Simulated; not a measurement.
# What PBE and CCSD(T) cost for SiN2H4

SiN2H4 has 7 atoms, and is taken here with a charge of +1 and with spin multiplicity 2. A run at the CCSD(T)/def2-QZVPP level (304 basis functions) took 20 s, on one NVIDIA H100 GPU and 2 threads of an AMD EPYC 7R13 (Zen 3). Every run below took under a minute.

Neighbour distances: Si–N 1.72 Å, N–H 1.01 Å. Single points, computed with an electronic-structure code. Settings: unrestricted.

| Method | Basis | Energy (hartree) | Correlation energy (hartree) | Wall time | Hardware | Notes |
| --- | --- | --- | --- | --- | --- | --- |
| PBE-D4 | def2-TZVPP (160 functions) | −400.90589 | – | 2.6 s | 4 threads, Arm Neoverse V1 |  |
| r²SCAN-D4 | def2-TZVPP (160 functions) | −401.09782 | – | 4.0 s | 4 threads, Arm Neoverse V1 |  |
| B3LYP-D4 | def2-TZVPP (160 functions) | −401.21034 | – | 2.8 s | 4 threads, Arm Neoverse V1 |  |
| PBE0-D4 | def2-TZVPP (160 functions) | −400.93451 | – | 2.4 s | 4 threads, Arm Neoverse V1 |  |
| ωB97M-V | def2-TZVPP (160 functions) | −401.11739 | – | 9.0 s | 4 threads, Arm Neoverse V1 |  |
| B2PLYP | def2-TZVPP (160 functions) | −400.97727 | – | 6.5 s | 4 threads, Arm Neoverse V1 | 7 frozen orbitals |
| MP2 | def2-QZVPP (304 functions) | −400.52901 | −0.53927 | 20 s | 4 threads, Arm Neoverse V1 | 7 frozen orbitals |
| CCSD(T) | def2-TZVPP (160 functions) | −400.52039 | −0.54472 | 34 s | 4 threads, Arm Neoverse V1 | 7 frozen orbitals |
| CCSD(T) | def2-QZVPP (304 functions) | −400.56792 | −0.57817 | 20 s | 1 × NVIDIA H100 + 2 threads, AMD EPYC 7R13 (Zen 3) | 7 frozen orbitals |

No ratio to PBE-D4/def2-TZVPP is drawn for the higher levels, because of different hardware or settings or searches for a lower state. MP2/def2-QZVPP gives 93 % of the correlation energy of CCSD(T)/def2-QZVPP.

The CCSD(T)/def2-QZVPP run was launched with `dft run in.yaml --threads 2 --pin off --events-out ev --progress --plain --max-ram 32768MiB --backend cuda --devices 0, --max-vram 18GiB`.

Times are wall-clock times, each measured once on a host shared with other jobs, which makes it rough. Other jobs may have used the GPU too. The program was a development build of December 2026, and later builds may differ in speed. Unless noted, its times include a search for a lower state from other starts. Results belong to these settings; their convergence is not shown here.
